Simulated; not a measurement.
# What r²SCAN and CCSD(T) cost for Si2H2ClF3

Si2H2ClF3 (SMILES F[Si](F)(F)[SiH2]Cl) has 8 atoms, and is taken here as neutral and with spin multiplicity 1. A run at the CCSD(T)/def2-SVP level (106 basis functions) finished in 6.6 s, on 2 threads of an Intel Xeon Platinum 8581C (Emerald Rapids). Every run below took under ten seconds.

Neighbour distances: Si–Cl 2.07 Å, Si–Si 2.33 Å, Si–F 1.60 to 1.61 Å, Si–H 1.49 Å. Single points, computed with an electronic-structure code. Each one ran with 2 threads of an Intel Xeon Platinum 8581C (Emerald Rapids).

| Method | Basis | Energy (hartree) | Correlation energy (hartree) | HOMO–LUMO gap (eV) | Dipole (D) | Wall time | Notes |
| --- | --- | --- | --- | --- | --- | --- | --- |
| PBE0 | def2-SVPD (160 functions) | −1338.94264 | – | 7.83 | 2.17 | 3.9 s | also forces |
| MP2 | def2-TZVPP (247 functions) | −1338.44905 | −1.16480 | – | – | 5.1 s | 18 frozen orbitals |
| CCSD(T) | def2-SVP (106 functions) | −1337.43351 | −0.92213 | – | – | 6.6 s | 18 frozen orbitals |

No ratio to PBE0/def2-SVPD is drawn for MP2/def2-TZVPP or CCSD(T)/def2-SVP, since the runs differ in settings.

Another geometry was used too. Neighbour distances: Si–Cl 2.00 Å, Si–Si 2.28 Å, Si–F 1.59 Å, Si–H 1.47 Å. Single point, computed with an electronic-structure code. Settings: def2-SVP (106 functions); no search from other starts. r²SCAN-D4 took 1.1 s on 2 threads of an Intel Xeon Platinum 8581C (Emerald Rapids). Result: energy −1339.37250 hartree, HOMO–LUMO gap 6.43 eV.

The CCSD(T)/def2-SVP run was launched with `dft run input.yaml --threads 2 --pin off --max-ram 4350MiB --events-out events.jsonl --progress --plain --runs-dir runs`.

Each time is the wall time of a single run on a shared host, where other jobs can slow it. The program was a development build of December 2026, and later builds may differ in speed. Unless noted, its times include a search for a lower state from other starts. Results belong to these settings; their convergence is not shown here.
